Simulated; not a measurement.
# Timings for TbSi: PBE, r²SCAN and more

The system is a crystal of composition TbSi. A run at the r²SCAN level (4 atoms, 6×6×6 k mesh) finished in 45 s, on 4 threads of an Intel Xeon at 2.7 GHz.

Cell: 4 atoms, space group Cmcm, edges of 5.666, 5.666 and 3.878 Å, angles of 90°, 90° and 136.4°, 21.47 Å³ per atom. Single points with forces and stress, computed with an electronic-structure code. Settings: a 6×6×6 k mesh. Each one ran with 4 threads of an Intel Xeon at 2.7 GHz.

| Method | Basis | Gap (eV) | Pressure (GPa) | Largest force (eV/Å) | Net moment (μB) | Wall time | Notes |
| --- | --- | --- | --- | --- | --- | --- | --- |
| PBE+U | PAW, 420 eV | none | 2.4 | 0.888 | – | 17 s | U = 6 eV on Tb; no spin polarisation |
| PBEsol+U | PAW, 420 eV | none | −1.1 | – | 12.61 | 16 s | U = 6 eV on Tb; spin-polarised; also populations |
| r²SCAN | PAW, 500 eV | none | 1.8 | – | 12.68 | 45 s | spin-polarised; also populations |

No ratio to PBE+U is drawn for r²SCAN, since the runs differ in settings. The forces show that the atoms are well away from equilibrium.

The r²SCAN run was launched with `dft run input.yaml --threads 4 --pin off --max-ram 6144MiB --backend cpu --events-out ev --progress --plain --runs-dir out`.

Times are wall-clock times, each measured once on a shared host, where other jobs can slow it. The times of the program are those of a development build of December 2026. Some runs may not have reached the lowest state. The results hold for the settings shown, and need not be converged.
